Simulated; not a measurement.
# C2H4BeGe: results and run times by method

C2H4BeGe has 8 atoms, and is taken here as neutral and with spin multiplicity 1. A run at the CCSD(T)/def2-TZVP level (153 basis functions) took 57 s, on 2 threads of an Intel Xeon at 2.5 GHz (Skylake/Cascade Lake). Every run below took under a minute.

Neighbour distances include: Ge–C 1.85 Å, Be–Ge 2.51 Å, C–C 1.46 Å, Be–C 1.76 to 1.87 Å. Single points, computed with an electronic-structure code. Hardware for each run: 2 threads of an Intel Xeon at 2.5 GHz (Skylake/Cascade Lake).

| Method | Basis | Energy (hartree) | HOMO–LUMO gap (eV) | Wall time | Notes |
| --- | --- | --- | --- | --- | --- |
| r²SCAN-D4 | def2-SVP (89 functions) | −2169.87912 | 1.29 | 2.6 s | no search from other starts |
| HF | STO-3G (37 functions) | −2143.23101 | – | 0.45 s |  |

No cost ratio is given, since the runs differ in settings.

Another geometry was used too. Neighbour distances include: Ge–C 1.87 Å, Be–Ge 2.62 Å, C–C 1.45 Å, Be–C 1.77 to 1.85 Å. Single point, run with an electronic-structure code. Settings: def2-TZVP (153 functions). CCSD(T) (11 frozen orbitals) took 57 s on 2 threads of an Intel Xeon at 2.5 GHz (Skylake/Cascade Lake). Result: energy −2168.69914 hartree, correlation energy −0.69270 hartree.

The CCSD(T)/def2-TZVP run was launched with `dft run input.yaml --threads 2 --pin off --max-ram 4350MiB --events-out events.jsonl --progress --plain --runs-dir runs`.

Times are wall-clock times, each measured once on a shared host, where other jobs can slow it. The program was a development build of December 2026, and later builds may differ in speed. Unless noted, its times include a search for a lower state from other starts. Results belong to these settings; their convergence is not shown here.
